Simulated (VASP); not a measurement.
# What PBE and HSE06 cost for KCSO

The system is a crystal of composition KCSO. A run at the HSE06 level (4 atoms, 3×3×2 k mesh) needed 14 min in VASP, with 1 MPI rank on an AMD EPYC (Zen 5).

Cell: 4 atoms, space group R3m, edges of 4.328, 4.328 and 6.584 Å, angles of 70.8°, 109.2° and 120°, 24.70 Å³ per atom. Single points with forces and stress, run with VASP 6.6.1. Settings: no spin polarisation.
- PBE (plane waves to 600 eV with PAW (C, K_sv, O, S); 9×9×9 mesh): 3.5 min with 1 MPI rank on an Intel Xeon Platinum 8481C (Sapphire Rapids); no gap, pressure 2.4 GPa, largest force 12.402 eV/Å
- HSE06 (plane waves to 520 eV with PAW (C, K_sv, O, S); 3×3×2 mesh; symmetry off): 14 min with 1 MPI rank on an AMD EPYC (Zen 5); no gap, pressure 0.8 GPa, largest force 12.495 eV/Å

No cost ratio is given, since the runs differ in hardware and settings. The forces show that the atoms are well away from equilibrium. The time of HSE06 includes a first step with PBE, which took 17 s.

Each step of the HSE06 run was launched with `mpirun -np 1 vasp_std > vasp.out`.

Each time is the wall time of a single run on a shared host, where other jobs can slow it. The 3×3×2 mesh is coarse, and a denser one would cost more. The results hold for the settings shown, and need not be converged.
